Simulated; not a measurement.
# The cost of calculations on CH3AlZn

CH3AlZn has 6 atoms, and is taken here as neutral and with spin multiplicity 1. A run at the r²SCAN-D4/def2-SVP level (78 basis functions) needed 2.1 s, on 1 thread of an Arm Neoverse V1. Every run below took under ten seconds.

Neighbour distances: Zn–Al 2.59 Å, Al–C 1.88 Å, Al–H 1.62 Å, C–H 1.11 Å. Single points, run with an electronic-structure code. Hardware for each run: 1 thread of an Arm Neoverse V1.
- r²SCAN-D4 (def2-SVP, 78 functions; no search from other starts): 2.1 s; energy −2061.18154 hartree
- HF (STO-3G, 35 functions): 1.3 s; energy −2035.19713 hartree

No cost ratio is given, since the runs differ in settings.

The r²SCAN-D4/def2-SVP run was launched with `dft run input.yaml --threads 1 --pin off --max-ram 2610MiB --events-out events.jsonl --progress --plain --runs-dir runs`.

Each time is the wall time of a single run on a host shared with other jobs, which makes it rough. The program was a development build of December 2026, and later builds may differ in speed. Unless noted, its times include a search for a lower state from other starts. The results hold for the settings shown, and need not be converged.
